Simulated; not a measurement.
# Sn2Ge at 10 levels of theory: results, times and hardware

Sn2Ge has 3 atoms, and is taken here with a charge of +1 and with spin multiplicity 4, which need not be its ground state. A run at the CCSD(T)/def2-SVP level (84 basis functions) needed 15 s, on 4 threads of an Arm Neoverse V2, building on an earlier run. Every run below took under a minute.

Neighbour distances: Sn–Sn 3.02 Å, Sn–Ge 2.78 Å. Single points, run with an electronic-structure code. Settings: unrestricted; no search from other starts; core potential; started from an earlier run. Each one ran with 4 threads of an Arm Neoverse V2.

| Method | Basis | Energy (hartree) | Correlation energy (hartree) | Wall time | Notes |
| --- | --- | --- | --- | --- | --- |
| BLYP-D4 | def2-TZVP (148 functions) | −2505.34850 | – | 5.5 s |  |
| PBE-D4 | def2-TZVP (148 functions) | −2505.05919 | – | 4.7 s |  |
| B97M-V | def2-TZVP (148 functions) | −2504.95564 | – | 25 s |  |
| r²SCAN-D4 | def2-TZVP (148 functions) | −2505.50789 | – | 25 s |  |
| BHLYP-D4 | def2-TZVP (148 functions) | −2505.20837 | – | 7.0 s |  |
| PBE0-D4 | def2-TZVP (148 functions) | −2505.11460 | – | 5.5 s |  |
| r²SCAN0-D4 | def2-TZVP (148 functions) | −2505.42905 | – | 17 s |  |
| MP2 | def2-TZVP (148 functions) | −2502.63406 | −0.77642 | 6.5 s | 17 frozen orbitals |
| RPA@PBE | def2-TZVP (148 functions) | −2502.91030 | −1.10423 | 5.5 s | 17 frozen orbitals |
| CCSD(T) | def2-SVP (84 functions) | −2501.96552 | −0.38663 | 15 s | 17 frozen orbitals |

No ratio to PBE-D4/def2-TZVP is drawn for the higher levels, because of different settings or a start from an earlier run. ⟨S²⟩ of the unrestricted determinant reaches 4.00, against 3.75 for a pure spin state. The T1 diagnostic reaches 0.049, so coupled cluster is less dependable here than usual.

The CCSD(T)/def2-SVP run was launched with `dft run in.yaml --threads 4 --pin off --events-out ev --progress --plain --max-ram 3916MiB`.

Each time is the wall time of a single run on a host shared with other jobs, which makes it rough. The program was a development build of December 2026, and later builds may differ in speed. The results hold for the settings shown, and need not be converged.
